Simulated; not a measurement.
WCd15Si16P32: results and run times by method

The system is a supercell of composition WCd15Si16P32 with a charge of +2 per cell. A run at the HSE06 level (64 atoms, 1×1×1 shifted k mesh) took 37 s, on one NVIDIA GB300 GPU and 8 threads of an Arm Neoverse V2.

Cell: 64 atoms, edges of 11.289, 11.289 and 10.501 Å, angles of 90°, 20.91 Å³ per atom. Single point with forces, populations and analysis of states, run with an electronic-structure code. Settings: plane waves to 420 eV with PAW; a 1×1×1 shifted k mesh; no spin polarisation; symmetry off. HSE06 took 37 s on one NVIDIA GB300 GPU and 8 threads of an Arm Neoverse V2. Result: gap 0.73 eV, largest force 0.394 eV/Å.

Starting cell: 64 atoms, edges of 11.289, 11.289 and 10.501 Å, angles of 90°, 20.91 Å³ per atom. Its atoms' positions may differ from those above. Relaxation of the atoms, run with an electronic-structure code. Further output: populations. Settings: plane waves to 420 eV with PAW; a 1×1×1 shifted k mesh; no spin polarisation; symmetry off. PBEsol took 6.6 s on one NVIDIA GB300 GPU and 8 threads of an Arm Neoverse V2. Result: gap 0.04 eV.

The HSE06 run was launched with:
    dft run in.yaml --threads 8 --pin off --max-ram 118750MiB --runs-dir r --events-out ev --progress --plain --backend cuda --devices 0,

Each time is the wall time of a single run on a host shared with other jobs, which makes it rough. Other jobs may have used the GPU too. The program was a development build of December 2026, and later builds may differ in speed. Gaps lie between the cell's highest filled and lowest empty level on the k mesh. The results hold for the settings shown, and need not be converged.
